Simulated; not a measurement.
# CdSiP2 at 2 levels of theory: results, times and hardware

The system is a crystal of composition CdSiP2. A run at the r²SCAN level (8 atoms, 8×4×4 k mesh) finished in 37 s, on 2 threads of an Arm Neoverse V2. Every run below took under a minute.

Cell: 8 atoms, space group Pmc2_1, edges of 3.755, 7.023 and 6.463 Å, angles of 90°, 21.31 Å³ per atom. Single points with forces, stress and bands on a path, computed with an electronic-structure code. Settings: an 8×4×4 k mesh; no spin polarisation. Each one ran with 2 threads of an Arm Neoverse V2.

| Method | Basis | Gap (eV) | Pressure (GPa) | Largest force (eV/Å) | Wall time |
| --- | --- | --- | --- | --- | --- |
| PBE | PAW, 420 eV | 0.46 | 1.5 | 0.076 | 20 s |
| r²SCAN | PAW, 500 eV | 0.73 | 0.0 | 0.005 | 37 s |

No ratio is drawn from the two times, since the runs differ in settings.

The r²SCAN run was launched with `dft run input.yaml --threads 2 --pin off --max-ram 3686MiB --backend cpu --events-out ev --progress --plain --runs-dir out`.

Times are wall-clock times, each measured once on a host shared with other jobs, which makes it rough. The program was a development build of December 2026, and later builds may differ in speed. Gaps are read on the k mesh, which can miss the band edges. Results belong to these settings; their convergence is not shown here.
